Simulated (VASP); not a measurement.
# The cost of calculations on Si22PO48

The system is a supercell of composition Si22PO48 with a charge of −2 per cell. A run at the r²SCAN level (71 atoms, 1×1×1 k mesh) took 22 min in VASP, on one NVIDIA H100 GPU and 4 MPI ranks on an AMD EPYC 7R13 (Zen 3).

Cell: 71 atoms, edges of 10.042, 10.042 and 11.019 Å, angles of 90°, 90° and 120°, 13.55 Å³ per atom. Single points with forces, stress and populations, run with VASP 6.6.1. Settings: a 1×1×1 k mesh; spin-polarised; total moment held.
- PBE (plane waves to 520 eV with PAW (O, P, Si)): 62 min with 1 MPI rank on an AMD EPYC (Zen 3); largest force 0.149 eV/Å, net moment 1.00 μB
- r²SCAN (plane waves to 580 eV with PAW (O, P, Si); also fields on a grid): 22 min on one NVIDIA H100 GPU and 4 MPI ranks on an AMD EPYC 7R13 (Zen 3); largest force 0.961 eV/Å, net moment 1.00 μB

No ratio is drawn from the two times, since the runs differ in hardware and settings. The time of r²SCAN includes a first step with PBE, which took 12 min. A busy host probably lengthened the runs of PBE and r²SCAN.

Each step of the r²SCAN run was launched with `mpirun -np 4 vasp_gam > vasp.out`.

Each time is the wall time of a single run on a host shared with other jobs, which makes it rough. Other jobs may have used the GPU too. The 1×1×1 mesh is coarse, and a denser one would cost more. The results hold for the settings shown, and need not be converged.
